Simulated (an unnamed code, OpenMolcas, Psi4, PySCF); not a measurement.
# CF2NSi: results and run times by method

CF2NSi (SMILES N#C[Si](F)F) has 5 atoms, and is taken here as neutral and with spin multiplicity 4, which need not be its ground state. A run at the CCSD(T)/aug-cc-pVDZ level (119 basis functions) took 2.1 min in the unnamed code, on 1 thread of an AMD EPYC 9R45 (Zen 5).

Neighbour distances: Si–F 1.58 Å, Si–C 1.84 Å, C–N 1.15 Å. Single points, run with the unnamed code. Settings: unrestricted. Each run used 1 thread of an AMD EPYC 9R45 (Zen 5).

| Method | Basis | Energy (hartree) | Correlation energy (hartree) | Wall time | Notes |
| --- | --- | --- | --- | --- | --- |
| PBE | aug-cc-pVDZ (119 functions) | −581.45158 | – | 14 s |  |
| revPBE | aug-cc-pVDZ (119 functions) | −581.74468 | – | 15 s |  |
| r²SCAN | aug-cc-pVDZ (119 functions) | −581.74917 | – | 31 s |  |
| HF | aug-cc-pVDZ (119 functions) | −580.06379 | – | 11 s |  |
| B3LYP | 6-31G* (79 functions) | −581.85978 | – | 6.3 s |  |
| PBE0 | aug-cc-pVDZ (119 functions) | −581.48283 | – | 12 s |  |
| MP2 | aug-cc-pVDZ (119 functions) | −580.75686 | −0.69307 | 30 s | 9 frozen orbitals |
| CCSD(T) | aug-cc-pVDZ (119 functions) | −580.81239 | −0.74860 | 2.1 min | 9 frozen orbitals |

No ratio to PBE/aug-cc-pVDZ is drawn for the higher levels, because of different settings or searches for a lower state. MP2/aug-cc-pVDZ gives 93 % of the correlation energy of CCSD(T)/aug-cc-pVDZ.

The geometry is the same as above. Single points, run with PySCF 2.14.0. Settings: aug-cc-pVDZ (119 functions); unrestricted. Each run used 1 thread of an Arm Neoverse V1.

| Method | Energy (hartree) | Dipole (D) | Notes |
| --- | --- | --- | --- |
| revPBE | −581.73574 | 0.66 |  |
| r²SCAN | −581.73957 | 0.76 |  |
| PBE0 | −581.45923 | 0.41 |  |
| B2PLYP | −581.53517 | – | 9 frozen orbitals |

The geometry is the same as above. Single points with forces, run with Psi4 1.11. Settings: aug-cc-pVDZ (119 functions); unrestricted. Hardware for each run: 1 thread of an Intel Xeon 6975P-C (Granite Rapids).

| Method | Energy (hartree) | Dipole (D) |
| --- | --- | --- |
| revPBE | −581.74468 | 1.05 |
| M06-L | −581.85899 | 1.23 |
| B3LYP | −581.89221 | 0.53 |

The geometry is the same as above. Single points, computed with OpenMolcas 26.06. Settings: aug-cc-pVDZ (119 functions); unrestricted. Each one ran with 1 thread of an AMD EPYC 7R43 (Zen 3).

| Method | Energy (hartree) | Dipole (D) |
| --- | --- | --- |
| PBE | −581.45158 | 1.05 |
| r²SCAN | −581.74917 | 1.15 |
| HF | −580.03254 | 1.28 |
| PBE0 | −581.48283 | 1.17 |

The CCSD(T)/aug-cc-pVDZ run was launched with `dft run molecule.yaml --threads 1 --pin off --max-ram 3480MiB --events-out events.jsonl --progress --plain --runs-dir runs`.

Times are wall-clock times, each measured once on a shared host, where other jobs can slow it. The times of the unnamed code are those of a development build of December 2026. Unless noted, its times include a search for a lower state from other starts. The results hold for the settings shown, and need not be converged.
